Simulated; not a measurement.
# What HF and r²SCAN cost for C5H8ClNO

C5H8ClNO (SMILES CCNC(=O)C=CCl) has 16 atoms, and is taken here as neutral and with spin multiplicity 1. A run at the r²SCAN-D4/def2-SVP level (156 basis functions) took 2.2 s, on 4 threads of an Arm Neoverse V1. Every run below took under ten seconds.

Neighbour distances include: C–Cl 1.70 Å, C–O 1.21 Å, C–N 1.36 to 1.44 Å, C–C 1.33 to 1.53 Å. Single points, run with an electronic-structure code. Each one ran with 4 threads of an Arm Neoverse V1.
- r²SCAN-D4 (def2-SVP, 156 functions; no search from other starts): 2.2 s; energy −784.91888 hartree
- HF (STO-3G, 52 functions): 0.24 s; energy −773.78634 hartree

No ratio is drawn from the two times, since the runs differ in settings.

The r²SCAN-D4/def2-SVP run was launched with `dft run input.yaml --threads 4 --pin off --max-ram 7830MiB --events-out events.jsonl --progress --plain --runs-dir runs`.

Each time is the wall time of a single run on a shared host, where other jobs can slow it. The program was a development build of December 2026, and later builds may differ in speed. Unless noted, its times include a search for a lower state from other starts. The results hold for the settings shown, and need not be converged.
